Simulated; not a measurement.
The cost of calculations on KVSe2

The system is a crystal of composition KVSe2. A run at the r²SCAN level (8 atoms, 12×12×4 k mesh) took 41 s, on 1 thread of an Intel Xeon 6975P-C (Granite Rapids), building on an earlier run. Every run below took under a minute.

Cell: 8 atoms, space group P6_3/mmc, edges of 3.549, 3.549 and 15.997 Å, angles of 90°, 90° and 120°, 21.81 Å³ per atom. Single points, computed with an electronic-structure code. Settings: no spin polarisation. Hardware for each run: 1 thread of an Intel Xeon 6975P-C (Granite Rapids).

Method  Basis        k mesh   Gap (eV)  Pressure (GPa)  Largest force (eV/Å)  Wall time  Notes
PBE     PAW, 420 eV  6×6×2    0.26      0.0             0.008                 4.7 s      also forces and stress
r²SCAN  PAW, 500 eV  12×12×4  0.28      –               –                     41 s       started from an earlier run; also bands on a path

No cost ratio is given, since the runs differ in settings.

The r²SCAN run was launched with:
    dft run input.yaml --threads 1 --pin off --max-ram 2560MiB --backend cpu --events-out ev --progress --plain --runs-dir out

Times are wall-clock times, each measured once on a host shared with other jobs, which makes it rough. The program was a development build of December 2026, and later builds may differ in speed. Gaps are read on the k mesh, which can miss the band edges. The results hold for the settings shown, and need not be converged.
